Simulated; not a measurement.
# Co2S2: results and run times by method

Co2S2 has 4 atoms, and is taken here as neutral and with spin multiplicity 5, which need not be its ground state. A run at the MP2/def2-TZVP level (164 basis functions) finished in 33 s, on 4 threads of an AMD EPYC 7R43 (Zen 3), building on an earlier run.

Neighbour distances: Co–Co 2.46 Å, Co–S 2.12 to 2.13 Å. Single points, run with an electronic-structure code. Settings: unrestricted; no search from other starts. Each run used 4 threads of an AMD EPYC 7R43 (Zen 3).

| Method | Basis | Energy (hartree) | Correlation energy (hartree) | Wall time | Notes |
| --- | --- | --- | --- | --- | --- |
| LDA | def2-TZVP (164 functions) | −3554.28996 | – | 4.6 s | started from an earlier run |
| PBE-D4 | def2-TZVP (164 functions) | −3561.30656 | – | 10 s | started from an earlier run |
| r²SCAN-D4 | def2-TZVP (164 functions) | −3562.00166 | – | 32 s | started from an earlier run |
| HF | STO-3G (54 functions) | −3519.32894 | – | 1.8 s |  |
| HSE06-D4 | def2-TZVP (164 functions) | −3561.28332 | – | 24 s | started from an earlier run |
| PBE0-D4 | def2-TZVP (164 functions) | −3561.30795 | – | 20 s | started from an earlier run |
| MP2 | def2-TZVP (164 functions) | −3559.23558 | −1.33164 | 33 s | 20 frozen orbitals; started from an earlier run |

No ratio to PBE-D4/def2-TZVP is drawn for the higher levels, because of a start from an earlier run. ⟨S²⟩ of the unrestricted determinant reaches 10.09, against 6.00 for a pure spin state.

The MP2/def2-TZVP run was launched with `dft run in.yaml --threads 4 --pin off --events-out ev --progress --plain --max-ram 4787MiB`.

Times are wall-clock times, each measured once on a shared host, where other jobs can slow it. The program was a development build of December 2026, and later builds may differ in speed. The results hold for the settings shown, and need not be converged.
